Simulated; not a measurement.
# Timings for Si2H8S: PBE, CCSD(T) and more

Si2H8S has 11 atoms, and is taken here as neutral and with spin multiplicity 1. A run at the CCSD(T)/def2-TZVPP level (238 basis functions) finished in 50 s, on 4 threads of an Arm Neoverse V2. Every run below took under a minute.

Neighbour distances: Si–Si 2.34 Å, S–H 1.34 Å, Si–H 1.49 Å. No bond of normal length joins Si2H6 and H2S, which come within 2.97 Å. The geometry need not be a minimum. Single points, run with an electronic-structure code. Each one ran with 4 threads of an Arm Neoverse V2.

| Method | Basis | Energy (hartree) | Correlation energy (hartree) | HOMO–LUMO gap (eV) | Wall time | Notes |
| --- | --- | --- | --- | --- | --- | --- |
| BLYP-D4 | def2-TZVPP (238 functions) | −981.98486 | – | – | 1.4 s |  |
| PBE-D4 | def2-TZVPP (238 functions) | −981.51038 | – | – | 1.4 s |  |
| B97M-V | def2-TZVPP (238 functions) | −981.74834 | – | – | 7.0 s |  |
| r²SCAN-D4 | def2-TZVPP (238 functions) | −981.90996 | – | – | 3.1 s |  |
| HF | STO-3G (35 functions) | −969.00384 | – | – | 0.10 s |  |
| B3LYP-D4 | def2-TZVPP (238 functions) | −982.08217 | – | – | 1.9 s |  |
| PBE0-D4 | def2-TZVPP (238 functions) | −981.60931 | – | 7.78 | 2.1 s |  |
| ωB97M-V | def2-TZVPP (238 functions) | −981.89904 | – | – | 6.5 s |  |
| B2PLYP | def2-TZVPP (238 functions) | −981.61490 | – | – | 3.6 s | 15 frozen orbitals |
| MP2 | def2-QZVPP (450 functions) | −980.59681 | −0.49553 | – | 14 s | 15 frozen orbitals |
| RPA@PBE | def2-TZVPP (238 functions) | −980.93026 | −0.90742 | – | 3.3 s | 15 frozen orbitals |
| CCSD(T) | def2-TZVPP (238 functions) | −980.62355 | −0.55190 | – | 50 s | 15 frozen orbitals |

With matching settings and hardware, B2PLYP/def2-TZVPP took about 2.5 times as long as PBE-D4/def2-TZVPP, RPA@PBE/def2-TZVPP about 2.2 times and CCSD(T)/def2-TZVPP about 34 times. No ratio to PBE-D4/def2-TZVPP is drawn for MP2/def2-QZVPP, since the runs differ in settings.

The CCSD(T)/def2-TZVPP run was launched with `dft run in.yaml --threads 4 --pin off --events-out ev --progress --plain --max-ram 9574MiB`.

Each time is the wall time of a single run on a host shared with other jobs, which makes it rough. The program was a development build of December 2026, and later builds may differ in speed. Unless noted, its times include a search for a lower state from other starts. Results belong to these settings; their convergence is not shown here.
